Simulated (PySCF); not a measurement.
# What revPBE and PBE0 cost for HgPH3Cl3

HgPH3Cl3 has 8 atoms, and is taken here with a charge of −1 and with spin multiplicity 1. A run at the PBE0 level (119 basis functions) took 6.1 s in PySCF, on 2 threads of an Arm Neoverse V2, building on an earlier run. Every run below took under ten seconds.

Neighbour distances: Hg–Cl 2.48 Å, P–H 1.43 Å. No bond of normal length joins HgCl3 and PH3, which come within 3.15 Å. Single points with forces, computed with PySCF 2.14.0. Settings: Hg def2-SVP with ECP60, Cl def2-SVP, P def2-SVP, H def2-SVP (119 functions); density fitting; started from an earlier run. Each run used 2 threads of an Arm Neoverse V2.
- revPBE: 5.8 s; energy −1876.60848 hartree, HOMO–LUMO gap 3.54 eV
- PBE0: 6.1 s; energy −1876.26890 hartree, HOMO–LUMO gap 5.65 eV
- TPSSh: 9.1 s; energy −1876.88336 hartree, HOMO–LUMO gap 4.53 eV
- ωB97X: 8.8 s; energy −1876.88919 hartree, HOMO–LUMO gap 9.99 eV

No ratio to revPBE is drawn for PBE0, TPSSh or ωB97X, because of a start from an earlier run.

The PBE0 run was launched with `OMP_NUM_THREADS=2 python run.py`.

Each time is the wall time of a single run on a host shared with other jobs, which makes it rough. Results belong to these settings; their convergence is not shown here.
